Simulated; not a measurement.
# The cost of calculations on NaTbTe2

The system is a crystal of composition NaTbTe2. A run at the r²SCAN level (4 atoms, 10×10×10 k mesh) took 92 s, on 8 threads of an Arm Neoverse V1. Every run below took under five minutes.

Starting cell: 4 atoms, space group R-3m, edges of 7.993 Å, angles of 32.2°, 32.26 Å³ per atom. Relaxation of cell and atoms, computed with an electronic-structure code. Settings: plane waves to 690 eV with PAW (another set); a 6×6×6 k mesh; no spin polarisation. PBE took 2.3 min on 1 thread of an AMD EPYC (Zen 3). Result: relaxed volume 32.27 Å³/atom, gap 1.17 eV.

Another cell: 4 atoms, space group R-3m, edges of 7.916 Å, angles of 32.6°, 32.01 Å³ per atom. Single point with forces and stress, run with an electronic-structure code. Settings: plane waves to 500 eV with PAW; a 10×10×10 k mesh; no spin polarisation. r²SCAN took 92 s on 8 threads of an Arm Neoverse V1. Result: gap 0.29 eV, pressure 0.2 GPa, largest force 0.039 eV/Å.

The r²SCAN run was launched with `dft run input.yaml --threads 8 --pin off --max-ram 22528MiB --backend cpu --events-out ev --progress --plain --runs-dir out`.

Times are wall-clock times, each measured once on a shared host, where other jobs can slow it. The program was a development build of December 2026, and later builds may differ in speed. Gaps are read on the k mesh, which can miss the band edges. Results belong to these settings; their convergence is not shown here.
